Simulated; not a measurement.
# What B97 and PBE0 cost for NbNHCl3

NbNHCl3 has 6 atoms, and is taken here with a charge of −1 and with spin multiplicity 2. A run at the PBE0/def2-TZVPD level (224 basis functions) finished in 21 s, on 2 threads of an Arm Neoverse V2. Every run below took under five minutes.

Neighbour distances: Nb–Cl 2.28 Å, Nb–N 1.72 Å, N–H 1.01 Å. Single point with forces, run with an electronic-structure code. Settings: def2-TZVP (188 functions); unrestricted; core potential. B97 took 3.3 min on 4 threads of an Arm Neoverse V1. Result: energy −1493.07257 hartree.

Another geometry was used too. Neighbour distances: Nb–Cl 2.29 Å, Nb–N 1.72 Å, N–H 1.02 Å. Single point, computed with an electronic-structure code. Settings: def2-TZVPD (224 functions); unrestricted; no search from other starts; core potential. PBE0 took 21 s on 2 threads of an Arm Neoverse V2. Result: energy −1492.75546 hartree.

The PBE0/def2-TZVPD run was launched with `dft run input.yaml --threads 2 --pin off --max-ram 5220MiB --events-out events.jsonl --progress --plain --runs-dir runs`.

Times are wall-clock times, each measured once on a host shared with other jobs, which makes it rough. The program was a development build of December 2026, and later builds may differ in speed. Unless noted, its times include a search for a lower state from other starts. The results hold for the settings shown, and need not be converged.
